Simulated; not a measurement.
# Ti2H4O6: results and run times by method

Ti2H4O6 has 12 atoms, and is taken here as neutral and with spin multiplicity 3, which need not be its ground state. A run at the PBE0-D4/def2-TZVP level (300 basis functions) took 1.9 min, on 4 threads of an Arm Neoverse V2.

Neighbour distances include: Ti–Ti 2.73 Å, Ti–O 1.62 to 2.13 Å, O–O 1.48 Å, Ti–H 2.12 to 2.15 Å. Single points, computed with an electronic-structure code. Settings: def2-TZVP (300 functions); unrestricted; no search from other starts. Each one ran with 4 threads of an Arm Neoverse V2.

| Method | Energy (hartree) | Wall time | Notes |
| --- | --- | --- | --- |
| PBE-D4 | −2152.16226 | 28 s | started from an earlier run |
| r²SCAN-D4 | −2152.77006 | 82 s | started from an earlier run |
| PBE0-D4 | −2152.11613 | 1.9 min |  |

No ratio to PBE-D4 is drawn for r²SCAN-D4 or PBE0-D4, because of different settings or a start from an earlier run.

The PBE0-D4 run was launched with `dft run in.yaml --threads 4 --pin off --events-out ev --progress --plain --max-ram 4787MiB`.

Times are wall-clock times, each measured once on a shared host, where other jobs can slow it. The program was a development build of December 2026, and later builds may differ in speed. Results belong to these settings; their convergence is not shown here.
